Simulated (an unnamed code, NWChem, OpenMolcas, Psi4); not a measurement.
Timings for CH6AlFSi: PBE, CCSD(T) and more

CH6AlFSi (SMILES C[SiH2][AlH][F]) has 10 atoms, and is taken here as neutral and with spin multiplicity 1. A run at the CCSD(T)/def2-TZVPP level (230 basis functions) needed 1.9 min in the unnamed code, on 2 threads of an Arm Neoverse V1.

Neighbour distances include: Al–Si 2.45 Å, Al–F 1.66 Å, Si–C 1.88 Å, Si–H 1.49 Å. Single points, computed with the unnamed code. Each one ran with 2 threads of an Arm Neoverse V1.

Method        Basis                       Energy (hartree)  Correlation energy (hartree)  HOMO–LUMO gap (eV)  Dipole (D)  Wall time  Notes
LDA           def2-TZVPP (230 functions)  −670.36485        –                             3.86                –           1.8 s
revPBE-D4     def2-TZVPP (230 functions)  −673.48575        –                             4.05                –           2.9 s
B97M-V        def2-TZVPP (230 functions)  −673.46616        –                             4.34                –           13 s
r²SCAN-D4     def2-TZVPP (230 functions)  −673.50934        –                             4.47                2.22        6.5 s      also forces
CAM-B3LYP-D4  def2-TZVPP (230 functions)  −673.60098        –                             8.10                –           4.8 s
HSE06-D4      def2-TZVPP (230 functions)  −673.22972        –                             5.09                –           4.6 s
PBE0-D4       def2-TZVPP (230 functions)  −673.24990        –                             5.86                –           4.1 s
PBE-QIDH      def2-TZVPP (230 functions)  −673.05530        –                             –                   –           7.5 s      12 frozen orbitals
MP2           def2-QZVPP (434 functions)  −672.51449        −0.68488                      –                   –           27 s       12 frozen orbitals
RPA@PBE       def2-TZVPP (230 functions)  −672.84341        −1.09026                      –                   –           7.5 s      12 frozen orbitals
CCSD(T)       def2-TZVPP (230 functions)  −672.50719        −0.70077                      –                   –           1.9 min    12 frozen orbitals

On like hardware and at like settings, PBE-QIDH/def2-TZVPP took about 4.3 times as long as LDA/def2-TZVPP, RPA@PBE/def2-TZVPP about 4.3 times and CCSD(T)/def2-TZVPP about 64 times. No ratio to LDA/def2-TZVPP is drawn for r²SCAN-D4/def2-TZVPP or MP2/def2-QZVPP, since the runs differ in settings.

Neighbour distances include: Al–Si 2.45 Å, Al–F 1.66 Å, Si–C 1.88 Å, Si–H 1.49 Å. Single points, run with Psi4 1.11. Settings: 6-31G* (76 functions).

Method      Energy (hartree)  Correlation energy (hartree)  HOMO–LUMO gap (eV)  Dipole (D)  Hardware                                        Notes
PBE         −673.05184        –                             4.10                2.05        1 thread, Intel Xeon Platinum 8375C (Ice Lake)
r²SCAN      −673.38125        –                             4.63                2.04        1 thread, Intel Xeon 6975P-C (Granite Rapids)
HF          −671.68753        –                             11.30               2.18        1 thread, Intel Xeon 6975P-C (Granite Rapids)   also forces
B3LYP       −673.55241        –                             5.59                2.08        1 thread, Intel Xeon 6975P-C (Granite Rapids)   also forces
DSD-PBEP86  −672.64671        –                             –                   –           1 thread, Intel Xeon 6975P-C (Granite Rapids)   12 frozen orbitals; density fitting for correlation
MP2         −672.12042        −0.43289                      –                   –           1 thread, Intel Xeon 6975P-C (Granite Rapids)   12 frozen orbitals
MP3         −672.15067        −0.46314                      –                   –           1 thread, Intel Xeon 6975P-C (Granite Rapids)   12 frozen orbitals
CCSD        −672.16436        −0.47683                      –                   –           1 thread, Intel Xeon 6975P-C (Granite Rapids)   12 frozen orbitals

MP2 gives 91 % of the correlation energy of CCSD.

The geometry is the same as just above. Single points, run with OpenMolcas 26.06. Settings: 6-31G* (76 functions). Hardware for each run: 1 thread of an Intel Xeon Platinum 8259CL (Cascade Lake).

Method   Energy (hartree)  Correlation energy (hartree)  HOMO–LUMO gap (eV)  Dipole (D)  Notes
PBE      −673.05184        –                             4.10                2.05        also forces
r²SCAN   −673.38133        –                             4.63                2.04        also forces
HF       −671.68753        –                             11.30               2.18        also forces
B3LYP    −673.55241        –                             5.59                2.08        also forces
B2PLYP   −673.11367        –                             –                   –           12 frozen orbitals
MP2      −672.12042        −0.43289                      –                   –           12 frozen orbitals
CCSD(T)  −672.17483        −0.48730                      –                   –           12 frozen orbitals

MP2 gives 89 % of the correlation energy of CCSD(T).

The geometry is the same as just above. Single points, run with NWChem 7.3.0. Settings: 6-31G* (76 functions). Each one ran with 1 thread of an Intel Xeon Platinum 8259CL (Cascade Lake).

Method   Energy (hartree)  Correlation energy (hartree)  HOMO–LUMO gap (eV)  Dipole (D)  Notes
PBE      −673.05184        –                             4.10                2.05        also forces
HF       −671.68753        –                             11.30               2.18        also forces
PBE0     −673.12229        –                             5.99                2.12        also forces
MP2      −672.12042        −0.43289                      –                   –           12 frozen orbitals; also forces
CCSD(T)  −672.17483        −0.48730                      –                   –           12 frozen orbitals

MP2 gives 89 % of the correlation energy of CCSD(T).

The CCSD(T)/def2-TZVPP run was launched with:
    dft run in.yaml --threads 2 --pin off --events-out ev --progress --plain --max-ram 4352MiB

Times are wall-clock times, each measured once on a shared host, where other jobs can slow it. The unnamed code was a development build of December 2026, and later builds may differ in speed. Unless noted, its times include a search for a lower state from other starts. The results hold for the settings shown, and need not be converged.
